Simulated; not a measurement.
# How long does HSE06 take for Zn14B2Ge16As32?

The system is a supercell of composition Zn14B2Ge16As32. A run at the HSE06 level (64 atoms, 1×1×1 shifted k mesh) needed 69 s, on one NVIDIA GB300 GPU and 8 threads of an Arm Neoverse V2. Every run below took under five minutes.

Cell: 64 atoms, edges of 11.309, 11.309 and 11.184 Å, angles of 90°, 22.35 Å³ per atom. Single point with forces, populations and analysis of states, computed with an electronic-structure code. Settings: plane waves to 420 eV with PAW; a 1×1×1 shifted k mesh; no spin polarisation; symmetry off. HSE06 took 69 s on one NVIDIA GB300 GPU and 8 threads of an Arm Neoverse V2. Result: largest force 0.305 eV/Å.

At one k point in this cell, the results of HSE06 may be off.

Starting cell: 64 atoms, edges of 11.309, 11.309 and 11.184 Å, angles of 90°, 22.35 Å³ per atom. Its atoms' positions may differ from those above. Relaxation of the atoms, computed with an electronic-structure code. Further output: populations. Settings: plane waves to 420 eV with PAW; a 1×1×1 shifted k mesh; no spin polarisation; symmetry off. PBEsol took 8.7 s on one NVIDIA GB300 GPU and 8 threads of an Arm Neoverse V2. Result: gap 0.42 eV.

The HSE06 run was launched with `dft run in.yaml --threads 8 --pin off --max-ram 118750MiB --runs-dir r --events-out ev --progress --plain --backend cuda --devices 0,`.

Each time is the wall time of a single run on a host shared with other jobs, which makes it rough. Other jobs may have used the GPU too. The times of the program are those of a development build of December 2026. Gaps lie between the cell's highest filled and lowest empty level on the k mesh. Results belong to these settings; their convergence is not shown here.
